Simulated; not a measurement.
# BNH4OF2: results and run times by method

BNH4OF2 has 9 atoms, and is taken here as neutral and with spin multiplicity 1. A run at the CCSD(T)/def2-TZVPP level (211 basis functions) needed 2.1 min, on 4 threads of an AMD EPYC. Every run below took under five minutes.

Neighbour distances: B–F 1.33 to 1.34 Å, B–N 1.39 Å, O–H 0.96 Å, N–H 1.00 Å. No bond of normal length joins BNH2F2 and H2O, which come within 2.60 Å. The geometry need not be a minimum. Single points, run with an electronic-structure code. Hardware for each run: 4 threads of an AMD EPYC.

| Method | Basis | Energy (hartree) | Correlation energy (hartree) | HOMO–LUMO gap (eV) | Wall time | Notes |
| --- | --- | --- | --- | --- | --- | --- |
| BLYP-D4 | def2-TZVPP (211 functions) | −357.21048 | – | – | 2.5 s |  |
| PBE-D4 | def2-TZVPP (211 functions) | −356.88251 | – | – | 2.4 s |  |
| B97M-V | def2-TZVPP (211 functions) | −357.16453 | – | – | 8.0 s |  |
| r²SCAN-D4 | def2-TZVPP (211 functions) | −357.09482 | – | – | 4.2 s |  |
| HF | STO-3G (29 functions) | −350.47635 | – | – | 0.20 s |  |
| B3LYP-D4 | def2-TZVPP (211 functions) | −357.27674 | – | – | 4.1 s |  |
| PBE0-D4 | def2-TZVPP (211 functions) | −356.89195 | – | 8.98 | 5.5 s |  |
| ωB97M-V | def2-TZVPP (211 functions) | −357.15584 | – | – | 7.0 s |  |
| PBE-QIDH | def2-TZVPP (211 functions) | −356.84934 | – | – | 6.0 s | 5 frozen orbitals |
| MP2 | def2-QZVPP (405 functions) | −356.72553 | −1.15816 | – | 24 s | 5 frozen orbitals |
| RPA@PBE | def2-TZVPP (211 functions) | −357.12434 | −1.62702 | – | 5.5 s | 5 frozen orbitals |
| CCSD(T) | def2-TZVPP (211 functions) | −356.66680 | −1.11577 | – | 2.1 min | 5 frozen orbitals |

At the same numerical settings on the same kind of machine, PBE-QIDH/def2-TZVPP took about 2.5 times as long as PBE-D4/def2-TZVPP, RPA@PBE/def2-TZVPP about 2.3 times and CCSD(T)/def2-TZVPP about 51 times. No ratio to PBE-D4/def2-TZVPP is drawn for MP2/def2-QZVPP, since the runs differ in settings.

The CCSD(T)/def2-TZVPP run was launched with `dft run in.yaml --threads 4 --pin off --events-out ev --progress --plain --max-ram 9574MiB`.

Each time is the wall time of a single run on a shared host, where other jobs can slow it. The times of the program are those of a development build of December 2026. Unless noted, its times include a search for a lower state from other starts. Results belong to these settings; their convergence is not shown here.
